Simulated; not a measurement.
# What r²SCAN and CCSD(T) cost for C5H9BFP

C5H9BFP (SMILES CC1(F)C=CC1BP) has 17 atoms, and is taken here as neutral and with spin multiplicity 1. A run at the CCSD(T)/def2-SVP level (161 basis functions) took 65 s, on 4 threads of an Arm Neoverse V1. Every run below took under five minutes.

Neighbour distances include: B–P 1.89 Å, C–F 1.39 Å, C–C 1.34 to 1.60 Å, B–C 1.57 Å. Single points, computed with an electronic-structure code. Each one ran with 4 threads of an Arm Neoverse V1.

| Method | Basis | Energy (hartree) | Correlation energy (hartree) | Wall time | Notes |
| --- | --- | --- | --- | --- | --- |
| MP2 | def2-TZVPP (385 functions) | −660.82276 | −1.31991 | 20 s | 12 frozen orbitals |
| CCSD(T) | def2-SVP (161 functions) | −660.20099 | −1.17914 | 65 s | 12 frozen orbitals |

No ratio is drawn from the two times, since the runs differ in settings.

Another geometry was used too. Neighbour distances include: B–P 1.86 Å, C–F 1.39 Å, C–C 1.33 to 1.58 Å, B–C 1.58 Å. Single point, computed with an electronic-structure code. Settings: def2-SVP (161 functions); no search from other starts. r²SCAN-D4 took 3.3 s on 4 threads of an Arm Neoverse V1. Result: energy −661.37062 hartree.

The CCSD(T)/def2-SVP run was launched with `dft run input.yaml --threads 4 --pin off --max-ram 7830MiB --events-out events.jsonl --progress --plain --runs-dir runs`.

Each time is the wall time of a single run on a shared host, where other jobs can slow it. The times of the program are those of a development build of December 2026. Unless noted, its times include a search for a lower state from other starts. Results belong to these settings; their convergence is not shown here.
